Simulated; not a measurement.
CH3BF at 3 levels of theory: results, times and hardware

CH3BF (SMILES [CH][BH2-]F) has 6 atoms, and is taken here with a charge of −1 and with spin multiplicity 3, which need not be its ground state. A run at the CCSD(T)/def2-TZVPPD level (165 basis functions) needed 70 s, on 2 threads of an Arm Neoverse V2. Every run below took under five minutes.

Neighbour distances: B–F 1.44 Å, B–C 1.57 Å, C–H 1.10 Å, B–H 1.24 Å. Single points, computed with an electronic-structure code. Settings: unrestricted. Each one ran with 2 threads of an Arm Neoverse V2.

Method     Basis                     Energy (hartree)  Wall time  Notes
r²SCAN-D4  def2-SVPD (87 functions)  −164.34782        1.4 s      no search from other starts
HF         STO-3G (18 functions)     −161.36198        0.06 s

No cost ratio is given, since the runs differ in settings.

Another geometry was used too. Neighbour distances: B–F 1.47 Å, B–C 1.59 Å, C–H 1.10 Å, B–H 1.25 to 1.26 Å. Single point, computed with an electronic-structure code. Settings: def2-TZVPPD (165 functions); unrestricted. CCSD(T) (3 frozen orbitals) took 70 s on 2 threads of an Arm Neoverse V2. Result: energy −164.31048 hartree, correlation energy −0.54934 hartree.

The CCSD(T)/def2-TZVPPD run was launched with:
    dft run input.yaml --threads 2 --pin off --max-ram 4350MiB --events-out events.jsonl --progress --plain --runs-dir runs

Times are wall-clock times, each measured once on a host shared with other jobs, which makes it rough. The times of the program are those of a development build of December 2026. Unless noted, its times include a search for a lower state from other starts. The results hold for the settings shown, and need not be converged.
